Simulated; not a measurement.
La2GeI2 at 8 levels of theory: results, times and hardware

The system is a crystal of composition La2GeI2. A run at the HSE06 level (5 atoms, 6×6×2 k mesh) finished in 3.0 min, on 4 threads of an Intel Xeon 6975P-C (Granite Rapids). Every run below took under five minutes.

Cell: 5 atoms, space group P-3m1, edges of 4.475, 4.475 and 10.862 Å, angles of 90°, 90° and 120°, 37.67 Å³ per atom. Single points with forces, stress and bands on a path, run with an electronic-structure code. Settings: a 6×6×2 k mesh; no spin polarisation.

Method  Basis        Gap (eV)  Pressure (GPa)  Largest force (eV/Å)  Wall time  Hardware                                        Notes
LDA     PAW, 420 eV  0.28      −2.4            0.307                 1.7 s      4 threads, Intel Xeon 6975P-C (Granite Rapids)
PBE     PAW, 420 eV  0.33      0.8             0.062                 5.0 s      2 threads, Arm Neoverse V1
r²SCAN  PAW, 500 eV  0.57      0.7             0.011                 4.0 s      4 threads, Intel Xeon 6975P-C (Granite Rapids)
HF      PAW, 420 eV  5.00      6.2             0.478                 2.3 min    4 threads, Intel Xeon 6975P-C (Granite Rapids)
HSE06   PAW, 420 eV  0.66      0.5             0.089                 3.0 min    4 threads, Intel Xeon 6975P-C (Granite Rapids)
PBE0    PAW, 420 eV  1.26      0.5             0.075                 2.4 min    4 threads, Intel Xeon 6975P-C (Granite Rapids)  also fields on a grid

On like hardware and at like settings, HSE06 took about 100 times as long as LDA. No ratio to LDA is drawn for r²SCAN or PBE0, since the runs differ in settings. From PBE to HSE06 the gap goes from 0.33 to 0.66 eV.

Starting cell: 5 atoms, space group P-3m1, edges of 4.443, 4.443 and 10.748 Å, angles of 90°, 90° and 120°, 36.74 Å³ per atom. Relaxations of cell and atoms, computed with an electronic-structure code. Settings: a 6×6×2 k mesh; no spin polarisation. Each run used 4 threads of an Intel Xeon 6975P-C (Granite Rapids).

Method        Basis        Relaxed volume (Å³/atom)  Gap (eV)  Wall time
PBE-D4        PAW, 420 eV  36.87                     0.28      6.2 s
r²SCAN+rVV10  PAW, 500 eV  37.67                     0.55      30 s

No ratio is drawn from the two times, since the runs differ in settings.

The HSE06 run was launched with:
    dft run input.yaml --threads 4 --pin off --max-ram 5529MiB --backend cpu --events-out ev --progress --plain --runs-dir out

Times are wall-clock times, each measured once on a shared host, where other jobs can slow it. The program was a development build of December 2026, and later builds may differ in speed. Gaps are read on the k mesh, which can miss the band edges. The results hold for the settings shown, and need not be converged.
